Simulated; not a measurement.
# What HF and r²SCAN cost for Si2H5S

Si2H5S (SMILES [SiH4].[SiH][S]) has 8 atoms, and is taken here as neutral and with spin multiplicity 2. A run at the r²SCAN-D4/def2-SVP level (79 basis functions) needed 1.9 s, on 1 thread of an Intel Xeon 6975P-C (Granite Rapids). Every run below took under ten seconds.

Neighbour distances: Si–S 2.00 Å, Si–H 1.46 Å. No bond of normal length joins SiHS and SiH4, which come within 2.87 Å. Single points, computed with an electronic-structure code. Settings: unrestricted. Hardware for each run: 1 thread of an Intel Xeon 6975P-C (Granite Rapids).

| Method | Basis | Energy (hartree) | Wall time | Notes |
| --- | --- | --- | --- | --- |
| r²SCAN-D4 | def2-SVP (79 functions) | −979.72967 | 1.9 s | no search from other starts |
| HF | STO-3G (32 functions) | −967.19020 | 0.82 s |  |

No cost ratio is given, since the runs differ in settings. ⟨S²⟩ of the unrestricted determinant reaches 1.37, against 0.75 for a pure spin state.

The r²SCAN-D4/def2-SVP run was launched with `dft run input.yaml --threads 1 --pin off --max-ram 2610MiB --events-out events.jsonl --progress --plain --runs-dir runs`.

Each time is the wall time of a single run on a host shared with other jobs, which makes it rough. The times of the program are those of a development build of December 2026. Unless noted, its times include a search for a lower state from other starts. Results belong to these settings; their convergence is not shown here.
